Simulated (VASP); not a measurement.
# RuSe: results and run times by method

The system is a periodic cell of composition RuSe. A run at the r²SCAN level (2 atoms, 3×3×3 k mesh) finished in 14 s in VASP, with 1 MPI rank on an Intel Xeon. Every run below took under a minute.

Cell: 2 atoms, edges of 3.085, 3.173 and 3.095 Å, angles of 89.2°, 86.9° and 90.1°, 15.13 Å³ per atom. Single points with forces and stress, run with VASP 6.6.1. Settings: a 3×3×3 k mesh; no spin polarisation. Hardware for each run: 1 MPI rank on an Intel Xeon.
- PBE (plane waves to 500 eV with PAW (Ru_pv, Se)): 4.2 s; no gap, pressure 3.0 GPa, largest force 0.203 eV/Å
- r²SCAN (plane waves to 550 eV with PAW (Ru_pv, Se)): 14 s; no gap, pressure 0.1 GPa, largest force 0.189 eV/Å

No cost ratio is given, since the runs differ in settings. The time of r²SCAN includes a first step with PBE, which took 3.4 s.

Each step of the r²SCAN run was launched with `mpirun -np 1 vasp_std > vasp.out`.

Each time is the wall time of a single run on a shared host, where other jobs can slow it. The 3×3×3 mesh is coarse, and a denser one would cost more. The results hold for the settings shown, and need not be converged.
